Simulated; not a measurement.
# GaSiNH6O at 2 levels of theory: results, times and hardware

GaSiNH6O has 10 atoms, and is taken here as neutral and with spin multiplicity 1. A geometry optimisation at the PBE0-D4/def2-TZVP level (183 basis functions) needed 54 s, on 4 threads of an Arm Neoverse V2. Every run below took under five minutes.

Neighbour distances at the start include: Ga–Si 2.38 Å, Ga–O 2.14 Å, Si–O 1.75 Å, Si–N 1.74 Å. Geometry optimisations, computed with an electronic-structure code.
- B3LYP (def2-SVP, 108 functions): 63 s on 2 threads of an Intel Xeon Platinum 8259CL (Cascade Lake); energy −2347.60960 hartree, dipole 2.69 D
- PBE0-D4 (def2-TZVP, 183 functions): 54 s on 4 threads of an Arm Neoverse V2; energy −2347.54257 hartree, dipole 2.53 D

No cost ratio is given, since the runs differ in hardware and settings.

The PBE0-D4/def2-TZVP run was launched with `dft run in.yaml --threads 4 --pin off --events-out ev --progress --plain --max-ram 10444MiB`.

Times are wall-clock times, each measured once on a shared host, where other jobs can slow it. The program was a development build of December 2026, and later builds may differ in speed. Unless noted, its times include a search for a lower state from other starts. The results hold for the settings shown, and need not be converged.
